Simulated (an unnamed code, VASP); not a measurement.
Cs8Pb8NI23 at 2 levels of theory: results, times and hardware

The system is a supercell of composition Cs8Pb8NI23. A run at the HSE06 level (40 atoms, 1×1×1 shifted k mesh) finished in 1.8 min in the unnamed code, on one NVIDIA H100 GPU and 4 threads of an AMD EPYC 7R13 (Zen 3).

Cell: 40 atoms, edges of 12.510 Å, angles of 90°, 48.95 Å³ per atom. Single point with forces, populations and analysis of states, computed with the unnamed code. Settings: plane waves to 420 eV with PAW; a 1×1×1 shifted k mesh; spin-polarised; symmetry off. HSE06 took 1.8 min on one NVIDIA H100 GPU and 4 threads of an AMD EPYC 7R13 (Zen 3). Result: gap 2.37 eV, largest force 0.107 eV/Å, net moment 2.00 μB.

The cell is the same as above. Single point with forces, stress and populations, run with VASP 6.6.1. Settings: plane waves to 520 eV with PAW (Cs_sv, I, N, Pb_d); a 1×1×1 shifted k mesh; spin-polarised; symmetry off. PBEsol on one NVIDIA H100 GPU and 4 MPI ranks on an AMD EPYC 7R13 (Zen 3). Result: gap 0.91 eV, pressure −0.7 GPa, largest force 0.035 eV/Å, net moment 2.00 μB.

A busy host probably lengthened the run of PBEsol.

The HSE06 run was launched with:
    dft run in.yaml --threads 4 --pin off --max-ram 42750MiB --runs-dir r --events-out ev --progress --plain --backend cuda --devices 0, --max-vram 37GiB

Each time is the wall time of a single run on a shared host, where other jobs can slow it. Other jobs may have used the GPU too. The unnamed code was a development build of December 2026, and later builds may differ in speed. With spin, its times can include a search for a lower state. Gaps lie between the cell's highest filled and lowest empty level on the k mesh. The results hold for the settings shown, and need not be converged.
